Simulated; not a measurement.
# What PBE and RPA@PBE cost for C3H10AuPS

C3H10AuPS has 16 atoms, and is taken here as neutral and with spin multiplicity 1. A run at the RPA@PBE/def2-TZVP level (267 basis functions) took 9.0 s, on 4 threads of an Arm Neoverse V2, building on an earlier run. Every run below took under ten seconds.

Neighbour distances include: Au–S 2.46 Å, P–S 2.00 Å, C–P 1.81 Å, Au–H 1.58 Å. Single points, run with an electronic-structure code. Settings: def2-TZVP (267 functions); no search from other starts; core potential; started from an earlier run. Each run used 4 threads of an Arm Neoverse V2.

| Method | Energy (hartree) | Correlation energy (hartree) | HOMO–LUMO gap (eV) | Dipole (D) | Wall time | Notes |
| --- | --- | --- | --- | --- | --- | --- |
| PBE-D4 | −995.32651 | – | 4.56 | 7.87 | 3.8 s | also forces |
| r²SCAN-D4 | −995.71176 | – | 5.10 | – | 6.5 s |  |
| HF | −992.61599 | – | 10.99 | – | 3.2 s |  |
| PBE0-D4 | −995.36402 | – | 6.31 | – | 6.5 s |  |
| r²SCANh-D4 | −995.67896 | – | 5.77 | – | 8.5 s |  |
| B2PLYP | −995.18984 | – | – | – | 9.0 s | 13 frozen orbitals |
| MP2 | −993.92211 | −1.30611 | – | – | 5.0 s | 13 frozen orbitals |
| RPA@PBE | −994.54796 | −2.01639 | – | – | 9.0 s | 13 frozen orbitals |

No ratio to PBE-D4 is drawn for the higher levels, since the runs differ in settings.

The RPA@PBE run was launched with `dft run in.yaml --threads 4 --pin off --events-out ev --progress --plain --max-ram 4787MiB`.

Each time is the wall time of a single run on a host shared with other jobs, which makes it rough. The times of the program are those of a development build of December 2026. The results hold for the settings shown, and need not be converged.
